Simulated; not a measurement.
# CH3NNaSe: results and run times by method

CH3NNaSe has 7 atoms, and is taken here with a charge of −1 and with spin multiplicity 1. A run at the r²SCAN-D4/def2-SVPD level (123 basis functions) finished in 2.9 s, on 2 threads of an Arm Neoverse V1. Every run below took under ten seconds.

Neighbour distances include: Na–Se 2.85 Å, N–Se 1.84 Å, Na–N 2.58 Å, Na–C 2.87 Å. Single points, computed with an electronic-structure code. Each run used 2 threads of an Arm Neoverse V1.

| Method | Basis | Energy (hartree) | Wall time | Notes |
| --- | --- | --- | --- | --- |
| r²SCAN-D4 | def2-SVPD (123 functions) | −2657.99837 | 2.9 s | no search from other starts |
| HF | STO-3G (40 functions) | −2626.06796 | 0.20 s |  |

No ratio is drawn from the two times, since the runs differ in settings.

The r²SCAN-D4/def2-SVPD run was launched with `dft run input.yaml --threads 2 --pin off --max-ram 4350MiB --events-out events.jsonl --progress --plain --runs-dir runs`.

Each time is the wall time of a single run on a shared host, where other jobs can slow it. The program was a development build of December 2026, and later builds may differ in speed. Unless noted, its times include a search for a lower state from other starts. The results hold for the settings shown, and need not be converged.
